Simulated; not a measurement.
# CaY at 2 levels of theory: results, times and hardware

The system is a crystal of composition CaY. A relaxation of cell and atoms at the r²SCAN level (2 atoms, 14×14×12 k mesh) finished in 5.6 min, on 1 thread of an Arm Neoverse V2.

Starting cell: 2 atoms, space group P4/mmm, edges of 3.825, 3.825 and 5.013 Å, angles of 90°, 36.67 Å³ per atom. Relaxations of cell and atoms, run with an electronic-structure code. Settings: a 14×14×12 k mesh; no spin polarisation.

| Method | Basis | Relaxed volume (Å³/atom) | Gap (eV) | Wall time | Hardware |
| --- | --- | --- | --- | --- | --- |
| PBE | PAW, 420 eV | 36.16 | none | 1.9 min | 1 thread, Arm Neoverse V1 |
| r²SCAN | PAW, 500 eV | 36.27 | none | 5.6 min | 1 thread, Arm Neoverse V2 |

No cost ratio is given, since the runs differ in hardware and settings.

The r²SCAN run was launched with `dft run input.yaml --threads 1 --pin off --max-ram 3072MiB --backend cpu --events-out ev --progress --plain --runs-dir out`.

Times are wall-clock times, each measured once on a shared host, where other jobs can slow it. The program was a development build of December 2026, and later builds may differ in speed. The results hold for the settings shown, and need not be converged.
